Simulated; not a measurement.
# What PBEsol and HSE06 cost for Be31NiSe32

The system is a supercell of composition Be31NiSe32. A run at the HSE06 level (64 atoms, 1×1×1 shifted k mesh) needed 26 s, on one NVIDIA GB200 GPU and 8 threads of an Arm Neoverse V2.

Cell: 64 atoms, edges of 10.258 Å, angles of 90°, 16.86 Å³ per atom. Single point with forces, populations and analysis of states, computed with an electronic-structure code. Settings: plane waves to 420 eV with PAW; a 1×1×1 shifted k mesh; no spin polarisation; symmetry off. HSE06 took 26 s on one NVIDIA GB200 GPU and 8 threads of an Arm Neoverse V2. Result: gap 1.53 eV, largest force 0.546 eV/Å.

The forces show that the atoms are well away from equilibrium.

Starting cell: 64 atoms, edges of 10.258 Å, angles of 90°, 16.86 Å³ per atom. Its atoms' positions may differ from those above. Relaxation of the atoms, run with an electronic-structure code. Further output: populations. Settings: plane waves to 420 eV with PAW; a 1×1×1 shifted k mesh; spin-polarised; symmetry off. PBEsol took 7.6 s on one NVIDIA GB200 GPU and 8 threads of an Arm Neoverse V2. Result: gap 0.41 eV, net moment 2.00 μB.

The HSE06 run was launched with `dft run in.yaml --threads 8 --pin off --max-ram 118750MiB --runs-dir r --events-out ev --progress --plain --backend cuda --devices 0, --max-vram 170GiB`.

Times are wall-clock times, each measured once on a host shared with other jobs, which makes it rough. Other jobs may have used the GPU too. The program was a development build of December 2026, and later builds may differ in speed. With spin, its times can include a search for a lower state. Gaps lie between the cell's highest filled and lowest empty level on the k mesh. The results hold for the settings shown, and need not be converged.
